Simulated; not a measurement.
# C7H15GeNO at 7 levels of theory: results, times and hardware

C7H15GeNO has 25 atoms, and is taken here as neutral and with spin multiplicity 1. A run at the MP2/def2-SVP level (233 basis functions) finished in 7.0 s, on 4 threads of an Arm Neoverse V2, building on an earlier run.

Neighbour distances include: Ge–N 1.87 Å, Ge–C 1.97 Å, C–O 1.19 Å, C–N 1.21 Å. Single points, computed with an electronic-structure code. Settings: no search from other starts. Hardware for each run: 4 threads of an Arm Neoverse V2.

| Method | Basis | Energy (hartree) | Correlation energy (hartree) | HOMO–LUMO gap (eV) | Dipole (D) | Wall time | Notes |
| --- | --- | --- | --- | --- | --- | --- | --- |
| LDA | def2-TZVP (417 functions) | −2476.22530 | – | 6.15 | – | 4.9 s | started from an earlier run |
| PBE-D4 | def2-TZVP (417 functions) | −2482.14775 | – | 6.17 | – | 8.5 s | started from an earlier run |
| r²SCAN-D4 | def2-TZVP (417 functions) | −2482.72742 | – | 6.98 | 4.00 | 18 s | started from an earlier run; also forces |
| HF | 6-31G (138 functions) | −2478.02573 | – | 14.99 | – | 2.1 s |  |
| B3LYP-D4 | def2-TZVP (417 functions) | −2483.05912 | – | 7.71 | – | 17 s | started from an earlier run |
| PBE0-D4 | def2-TZVP (417 functions) | −2482.23933 | – | 8.24 | – | 18 s | started from an earlier run |
| MP2 | def2-SVP (233 functions) | −2479.54198 | −1.56293 | – | – | 7.0 s | 18 frozen orbitals; started from an earlier run |

No ratio to PBE-D4/def2-TZVP is drawn for the higher levels, because of different settings or a start from an earlier run.

The MP2/def2-SVP run was launched with `dft run in.yaml --threads 4 --pin off --events-out ev --progress --plain --max-ram 6963MiB`.

Each time is the wall time of a single run on a shared host, where other jobs can slow it. The program was a development build of December 2026, and later builds may differ in speed. The results hold for the settings shown, and need not be converged.
